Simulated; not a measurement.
# AlSiH7O4: results and run times by method

AlSiH7O4 (SMILES O[SiH2][OH+][AlH-]([OH])[OH]) has 13 atoms, and is taken here as neutral and with spin multiplicity 1. A run at the r²SCAN-D4/def2-SVP level (127 basis functions) took 2.6 s, on 2 threads of an Arm Neoverse V2.

Neighbour distances include: Si–O 1.59 to 1.69 Å, Al–O 1.66 to 1.94 Å, Si–H 1.46 Å, Al–H 1.52 Å. Single points, computed with an electronic-structure code. Hardware for each run: 2 threads of an Arm Neoverse V2.
- r²SCAN-D4 (def2-SVP, 127 functions; no search from other starts): 2.6 s; energy −836.63024 hartree, HOMO–LUMO gap 6.19 eV
- HF (STO-3G, 45 functions): 0.20 s; energy −824.15160 hartree

No cost ratio is given, since the runs differ in settings.

The r²SCAN-D4/def2-SVP run was launched with `dft run input.yaml --threads 2 --pin off --max-ram 6090MiB --events-out events.jsonl --progress --plain --runs-dir runs`.

Times are wall-clock times, each measured once on a shared host, where other jobs can slow it. The program was a development build of December 2026, and later builds may differ in speed. Unless noted, its times include a search for a lower state from other starts. Results belong to these settings; their convergence is not shown here.
